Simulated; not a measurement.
# What LDA and CCSD(T) cost for NbSCl2F

NbSCl2F (SMILES [F][Nb](=[S])([Cl])[Cl]) has 5 atoms, and is taken here as neutral and with spin multiplicity 1. A run at the CCSD(T)/def2-TZVPP level (213 basis functions) took 52 s, on 4 threads of an Arm Neoverse V1. Every run below took under a minute.

Neighbour distances: Nb–Cl 2.26 Å, Nb–S 2.12 Å, Nb–F 1.84 Å. Single points, run with an electronic-structure code. Settings: core potential. Each run used 4 threads of an Arm Neoverse V1.

| Method | Basis | Energy (hartree) | Correlation energy (hartree) | HOMO–LUMO gap (eV) | Dipole (D) | Wall time | Notes |
| --- | --- | --- | --- | --- | --- | --- | --- |
| LDA | def2-TZVPP (213 functions) | −1470.71482 | – | 3.33 | – | 1.3 s |  |
| BLYP-D4 | def2-TZVPP (213 functions) | −1475.76740 | – | 3.33 | – | 2.9 s |  |
| B97M-V | def2-TZVPP (213 functions) | −1475.41303 | – | 3.78 | – | 8.5 s |  |
| r²SCAN-D4 | def2-TZVPP (213 functions) | −1475.69100 | – | 3.70 | 0.84 | 6.0 s | also forces |
| HSE06-D4 | def2-TZVPP (213 functions) | −1475.20105 | – | 4.49 | – | 4.2 s |  |
| PBE0-D4 | def2-TZVPP (213 functions) | −1475.22805 | – | 5.26 | – | 3.7 s |  |
| r²SCANh-D4 | def2-TZVPP (213 functions) | −1475.65468 | – | 4.41 | – | 7.5 s |  |
| PBE-QIDH | def2-TZVPP (213 functions) | −1474.90096 | – | – | – | 6.5 s | 16 frozen orbitals |
| MP2 | def2-QZVPP (348 functions) | −1474.11208 | −1.40273 | – | – | 13 s | 16 frozen orbitals |
| RPA@PBE | def2-TZVPP (213 functions) | −1474.49415 | −1.91871 | – | – | 5.5 s | 16 frozen orbitals |
| CCSD(T) | def2-TZVPP (213 functions) | −1474.00984 | −1.34633 | – | – | 52 s | 16 frozen orbitals |

At the same numerical settings on the same kind of machine, PBE-QIDH/def2-TZVPP took about 5.0 times as long as LDA/def2-TZVPP, RPA@PBE/def2-TZVPP about 4.2 times and CCSD(T)/def2-TZVPP about 40 times. No ratio to LDA/def2-TZVPP is drawn for r²SCAN-D4/def2-TZVPP or MP2/def2-QZVPP, since the runs differ in settings.

The CCSD(T)/def2-TZVPP run was launched with `dft run in.yaml --threads 4 --pin off --events-out ev --progress --plain --max-ram 10444MiB`.

Each time is the wall time of a single run on a shared host, where other jobs can slow it. The program was a development build of December 2026, and later builds may differ in speed. Unless noted, its times include a search for a lower state from other starts. Results belong to these settings; their convergence is not shown here.
